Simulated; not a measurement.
# How long does CCSD(T) take for CH3BrF2Sn?

CH3BrF2Sn (SMILES [CH3][Sn]([F])([F])[Br]) has 8 atoms, and is taken here as neutral and with spin multiplicity 1. A run at the CCSD(T)/def2-TZVPP level (233 basis functions) took 5.5 min, on 4 threads of an Arm Neoverse V2. Every run below took under ten minutes.

Neighbour distances: Sn–Br 2.44 Å, Sn–F 1.90 Å, Sn–C 2.11 Å, C–H 1.09 Å. Single points, run with an electronic-structure code. Settings: core potential. Hardware for each run: 4 threads of an Arm Neoverse V2.

| Method | Basis | Energy (hartree) | Correlation energy (hartree) | HOMO–LUMO gap (eV) | Dipole (D) | Wall time | Notes |
| --- | --- | --- | --- | --- | --- | --- | --- |
| LDA | def2-TZVPP (233 functions) | −3022.74340 | – | 4.57 | – | 1.2 s |  |
| revPBE-D4 | def2-TZVPP (233 functions) | −3028.04512 | – | 4.79 | – | 2.1 s |  |
| B97M-V | def2-TZVPP (233 functions) | −3027.75703 | – | 5.43 | – | 11 s |  |
| r²SCAN-D4 | def2-TZVPP (233 functions) | −3028.25223 | – | 5.32 | 4.02 | 5.0 s | also forces |
| CAM-B3LYP-D4 | def2-TZVPP (233 functions) | −3028.33648 | – | 9.31 | – | 4.0 s |  |
| HSE06-D4 | def2-TZVPP (233 functions) | −3027.75275 | – | 6.23 | – | 3.7 s |  |
| PBE0-D4 | def2-TZVPP (233 functions) | −3027.76059 | – | 7.00 | – | 3.4 s |  |
| B2PLYP | def2-TZVPP (233 functions) | −3027.55503 | – | – | – | 6.5 s | 16 frozen orbitals |
| MP2 | def2-QZVPP (432 functions) | −3026.42096 | −1.86300 | – | – | 22 s | 16 frozen orbitals |
| RPA@PBE | def2-TZVPP (233 functions) | −3026.29809 | −1.88449 | – | – | 6.5 s | 16 frozen orbitals |
| CCSD(T) | def2-TZVPP (233 functions) | −3025.81079 | −1.31763 | – | – | 5.5 min | 16 frozen orbitals |

On like hardware and at like settings, B2PLYP/def2-TZVPP took about 5.2 times as long as LDA/def2-TZVPP, RPA@PBE/def2-TZVPP about 5.2 times and CCSD(T)/def2-TZVPP about 260 times. No ratio to LDA/def2-TZVPP is drawn for r²SCAN-D4/def2-TZVPP or MP2/def2-QZVPP, since the runs differ in settings.

The CCSD(T)/def2-TZVPP run was launched with `dft run in.yaml --threads 4 --pin off --events-out ev --progress --plain --max-ram 10444MiB`.

Times are wall-clock times, each measured once on a host shared with other jobs, which makes it rough. The times of the program are those of a development build of December 2026. Unless noted, its times include a search for a lower state from other starts. Results belong to these settings; their convergence is not shown here.
